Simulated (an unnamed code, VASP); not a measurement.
# What PBE and r²SCAN cost for Y2RhIn8

The system is a crystal of composition Y2RhIn8. A run at the r²SCAN+U level (11 atoms, 7×7×3 k mesh) finished in 7.1 min in VASP, with 4 MPI ranks on an Intel Xeon Platinum 8488C (Sapphire Rapids).

Starting cell: 11 atoms, space group P4/mmm, edges of 4.602, 4.602 and 12.077 Å, angles of 90°, 23.26 Å³ per atom. Relaxation of cell and atoms, computed with the unnamed code. Further output: DOS, populations and fields on a grid. Settings: plane waves to 420 eV with PAW; a 7×7×3 k mesh; no spin polarisation; started from an earlier run; PBE. Result: relaxed volume 24.12 Å³/atom, no gap.

Another cell: 11 atoms, space group P4/mmm, edges of 4.650, 4.650 and 12.218 Å, angles of 90°, 24.02 Å³ per atom. Single point with forces, stress and fields on a grid, computed with VASP 6.6.1. Settings: plane waves to 550 eV with PAW (In_d, Rh_pv, Y_sv); a 7×7×3 k mesh; no spin polarisation. r²SCAN+U (U = 7.87 eV on In) took 7.1 min with 4 MPI ranks on an Intel Xeon Platinum 8488C (Sapphire Rapids). Result: no gap, pressure −4.0 GPa, largest force 0.192 eV/Å.

The time of r²SCAN+U includes a first step with PBE, which took 2.6 min. A busy host probably lengthened the run of r²SCAN+U.

Each step of the r²SCAN+U run was launched with `mpirun -np 4 vasp_std > vasp.out`.

Times are wall-clock times, each measured once on a host shared with other jobs, which makes it rough. The results hold for the settings shown, and need not be converged.
